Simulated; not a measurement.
# How long does r²SCAN take for Ag3P11?

The system is a crystal of composition Ag3P11. A run at the r²SCAN level (14 atoms, 5×5×5 k mesh) needed 5.1 min, on 1 thread of an Arm Neoverse V1.

Cell: 14 atoms, space group Cm, edges of 7.536, 7.536 and 6.622 Å, angles of 114.7°, 114.7° and 60.4°, 20.44 Å³ per atom. Single points with forces, stress, populations and field gradients, computed with an electronic-structure code. Settings: a 5×5×5 k mesh; no spin polarisation. Each one ran with 1 thread of an Arm Neoverse V1.
- LDA (plane waves to 420 eV with PAW): 2.5 min; gap 0.78 eV, pressure −3.1 GPa, largest force 0.470 eV/Å
- PBE (plane waves to 420 eV with PAW; also fields on a grid): 2.7 min; gap 0.83 eV, pressure 2.0 GPa, largest force 0.319 eV/Å
- r²SCAN (plane waves to 500 eV with PAW; also fields on a grid): 5.1 min; gap 0.99 eV, pressure 0.5 GPa, largest force 0.104 eV/Å

No ratio to PBE is drawn for r²SCAN, since the runs differ in settings.

The r²SCAN run was launched with `dft run input.yaml --threads 1 --pin off --max-ram 2560MiB --backend cpu --events-out ev --progress --plain --runs-dir out`.

Times are wall-clock times, each measured once on a shared host, where other jobs can slow it. The times of the program are those of a development build of December 2026. Gaps are read on the k mesh, which can miss the band edges. Results belong to these settings; their convergence is not shown here.
